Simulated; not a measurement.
Timings for ZrI3F: r²SCAN50 and PBE0

ZrI3F has 5 atoms, and is taken here with a charge of +1 and with spin multiplicity 2. A run at the PBE0/def2-TZVPD level (257 basis functions) needed 41 s, on 2 threads of an Intel Xeon 6975P-C (Granite Rapids). Every run below took under a minute.

Neighbour distances: Zr–I 2.69 Å, Zr–F 1.88 Å. Single point, run with an electronic-structure code. Settings: def2-TZVPD (257 functions); unrestricted; core potential. PBE0 took 41 s on 2 threads of an Intel Xeon 6975P-C (Granite Rapids). Result: energy −1039.95499 hartree.

Another geometry was used too. Neighbour distances: Zr–I 2.67 to 2.88 Å, Zr–F 1.88 Å. The geometry need not be a minimum. Single point, run with an electronic-structure code. Settings: STO-3G (113 functions); unrestricted. r²SCAN50-D3(BJ)-ATM took 28 s on 4 threads of an Arm Neoverse V2. Result: energy −24163.42669 hartree.

The PBE0/def2-TZVPD run was launched with:
    dft run input.yaml --threads 2 --pin off --max-ram 5220MiB --events-out events.jsonl --progress --plain --runs-dir runs

Each time is the wall time of a single run on a shared host, where other jobs can slow it. The program was a development build of December 2026, and later builds may differ in speed. Unless noted, its times include a search for a lower state from other starts. Results belong to these settings; their convergence is not shown here.
